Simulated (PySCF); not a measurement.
# Timings for C6H8: revPBE and PBE0

C6H8 (SMILES C#CCC=CC) has 14 atoms, and is taken here as neutral and with spin multiplicity 1. A TDDFT calculation at the PBE0/def2-SVPD level (184 basis functions) finished in 20 s in PySCF, on 1 thread of an Arm Neoverse V1. Every run below took under a minute.

Neighbour distances: C–C 1.20 to 1.50 Å, C–H 1.05 to 1.10 Å. TDDFT calculations with polarisability, computed with PySCF 2.14.0 (with in-house routines). Settings: density fitting. Each run used 1 thread of an Arm Neoverse V1.

| Method | Basis | Lowest singlet excitation (eV) | HOMO–LUMO gap (eV) | Wall time | Notes |
| --- | --- | --- | --- | --- | --- |
| revPBE | 6-311G** (156 functions) | 5.92 | 5.50 | 22 s | 3 singlets and 5 triplets |
| PBE0 | def2-SVPD (184 functions) | 6.57 | 7.58 | 20 s | 6 singlets and 2 triplets |

No ratio is drawn from the two times, since the runs differ in settings.

Each time is the wall time of a single run on a host shared with other jobs, which makes it rough. The results hold for the settings shown, and need not be converged.
